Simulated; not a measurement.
What r²SCAN and CCSD(T) cost for C5H4ClN

C5H4ClN (SMILES C=CC=C(Cl)C#N) has 11 atoms, and is taken here as neutral and with spin multiplicity 1. A run at the CCSD(T)/def2-SVP level (122 basis functions) took 20 s, on 2 threads of an Intel Xeon at 2.7 GHz. Every run below took under a minute.

Neighbour distances: C–Cl 1.74 Å, C–N 1.17 Å, C–C 1.35 to 1.44 Å, C–H 1.09 to 1.10 Å. Single points, run with an electronic-structure code. Each one ran with 2 threads of an Intel Xeon at 2.7 GHz.

Method   Basis                       Energy (hartree)  Correlation energy (hartree)  Wall time  Notes
MP2      def2-TZVPP (284 functions)  −706.82259        −1.15979                      12 s       11 frozen orbitals
CCSD(T)  def2-SVP (122 functions)    −706.24955        −1.02423                      20 s       11 frozen orbitals

No cost ratio is given, since the runs differ in settings.

Another geometry was used too. Neighbour distances: C–Cl 1.74 Å, C–N 1.15 Å, C–C 1.33 to 1.44 Å, C–H 1.08 Å. Single point, run with an electronic-structure code. Settings: def2-SVP (122 functions); no search from other starts. r²SCAN-D4 took 1.8 s on 2 threads of an Intel Xeon at 2.7 GHz. Result: energy −707.32295 hartree.

The CCSD(T)/def2-SVP run was launched with:
    dft run input.yaml --threads 2 --pin off --max-ram 4350MiB --events-out events.jsonl --progress --plain --runs-dir runs

Times are wall-clock times, each measured once on a shared host, where other jobs can slow it. The times of the program are those of a development build of December 2026. Unless noted, its times include a search for a lower state from other starts. Results belong to these settings; their convergence is not shown here.
